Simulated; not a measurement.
# The cost of calculations on As5P

As5P has 6 atoms, and is taken here with a charge of +1 and with spin multiplicity 2. A run at the MP2/def2-TZVP level (277 basis functions) took 52 s, on 4 threads of an Arm Neoverse V2, building on an earlier run.

Neighbour distances: As–As 2.28 to 2.42 Å, As–P 2.30 to 2.47 Å. Single points, run with an electronic-structure code. Settings: unrestricted; no search from other starts; started from an earlier run. Each one ran with 4 threads of an Arm Neoverse V2.

| Method | Basis | Energy (hartree) | Correlation energy (hartree) | Wall time | Notes |
| --- | --- | --- | --- | --- | --- |
| PBE-D4 | def2-SVP (178 functions) | −11517.28153 | – | 6.5 s | also forces |
| B97M-V | def2-SVP (178 functions) | −11516.91921 | – | 28 s |  |
| r²SCAN-D4 | def2-SVP (178 functions) | −11519.03301 | – | 19 s |  |
| PBE0-D4 | def2-SVP (178 functions) | −11517.59864 | – | 21 s |  |
| B2PLYP | def2-SVP (178 functions) | −11517.02942 | – | 26 s | 50 frozen orbitals |
| MP2 | def2-TZVP (277 functions) | −11512.92761 | −1.35363 | 52 s | 50 frozen orbitals |

No ratio to PBE-D4/def2-SVP is drawn for the higher levels, since the runs differ in settings. ⟨S²⟩ of the unrestricted determinant reaches 1.75, against 0.75 for a pure spin state.

The MP2/def2-TZVP run was launched with `dft run in.yaml --threads 4 --pin off --events-out ev --progress --plain --max-ram 4787MiB`.

Times are wall-clock times, each measured once on a shared host, where other jobs can slow it. The program was a development build of December 2026, and later builds may differ in speed. Results belong to these settings; their convergence is not shown here.
